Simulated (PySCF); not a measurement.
What LDA and B97-2 cost for C3H8N

C3H8N (SMILES C[C-](C)N) has 12 atoms, and is taken here with a charge of −1 and with spin multiplicity 1. A run at the B97-2/ma-def2-TZVP level (188 basis functions) finished in 7.1 s in PySCF, on 1 thread of an Intel Xeon Platinum 8488C (Sapphire Rapids).

Neighbour distances: C–N 1.49 Å, C–C 1.50 to 1.51 Å, N–H 1.02 Å, C–H 1.10 to 1.14 Å. Single points, computed with PySCF 2.14.0 (with in-house routines). Settings: ma-def2-TZVP (188 functions); density fitting. Hardware for each run: 1 thread of an Intel Xeon Platinum 8488C (Sapphire Rapids).

Method        Energy (hartree)  HOMO–LUMO gap (eV)  Wall time  Notes
LDA           −172.40495        2.06                8.8 s      continuum solvent, acetone
B97-2         −173.81744        1.87                7.1 s
ωB97X-D3(BJ)  −173.96821        4.99                8.0 s

No ratio to LDA is drawn for B97-2 or ωB97X-D3(BJ), since the runs differ in settings. The highest filled level lies above zero in at least one run, where the extra charge is then held only by the finite basis.

Each time is the wall time of a single run on a shared host, where other jobs can slow it. Results belong to these settings; their convergence is not shown here.
